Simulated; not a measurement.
The cost of calculations on CH5AlBP

CH5AlBP (SMILES [PH2][Al]1[BH][CH2]1) has 9 atoms, and is taken here as neutral and with spin multiplicity 1. A run at the CCSD(T)/def2-TZVPP level (216 basis functions) took 54 s, on 2 threads of an Intel Xeon Platinum 8175M (Skylake).

Neighbour distances include: Al–P 2.34 Å, Al–C 2.13 Å, Al–B 1.96 Å, B–C 1.46 Å. Single points, computed with an electronic-structure code. Hardware for each run: 2 threads of an Intel Xeon Platinum 8175M (Skylake).

Method     Basis                       Energy (hartree)  Correlation energy (hartree)  HOMO–LUMO gap (eV)  Dipole (D)  Wall time  Notes
LDA        def2-TZVPP (216 functions)  −646.74695        –                             3.53                –           2.0 s
BLYP-D4    def2-TZVPP (216 functions)  −649.71118        –                             3.58                –           3.1 s
B97M-V     def2-TZVPP (216 functions)  −649.60220        –                             4.00                –           11 s
r²SCAN-D4  def2-TZVPP (216 functions)  −649.63864        –                             3.94                1.91        7.0 s      also forces
BHLYP-D4   def2-TZVPP (216 functions)  −649.69379        –                             6.95                –           4.7 s
HSE06-D4   def2-TZVPP (216 functions)  −649.38999        –                             4.53                –           5.5 s
PBE0-D4    def2-TZVPP (216 functions)  −649.40769        –                             5.28                –           4.5 s
B2PLYP     def2-TZVPP (216 functions)  −649.42172        –                             –                   –           8.0 s      12 frozen orbitals
MP2        def2-QZVPP (404 functions)  −648.65213        −0.54314                      –                   –           30 s       12 frozen orbitals
RPA@PBE    def2-TZVPP (216 functions)  −648.95290        −0.90932                      –                   –           7.5 s      12 frozen orbitals
CCSD(T)    def2-TZVPP (216 functions)  −648.67268        −0.58313                      –                   –           54 s       12 frozen orbitals

At the same numerical settings on the same kind of machine, B2PLYP/def2-TZVPP took about 4.1 times as long as LDA/def2-TZVPP, RPA@PBE/def2-TZVPP about 3.8 times and CCSD(T)/def2-TZVPP about 28 times. No ratio to LDA/def2-TZVPP is drawn for r²SCAN-D4/def2-TZVPP or MP2/def2-QZVPP, since the runs differ in settings.

The CCSD(T)/def2-TZVPP run was launched with:
    dft run in.yaml --threads 2 --pin off --events-out ev --progress --plain --max-ram 4352MiB

Times are wall-clock times, each measured once on a shared host, where other jobs can slow it. The times of the program are those of a development build of December 2026. Unless noted, its times include a search for a lower state from other starts. Results belong to these settings; their convergence is not shown here.
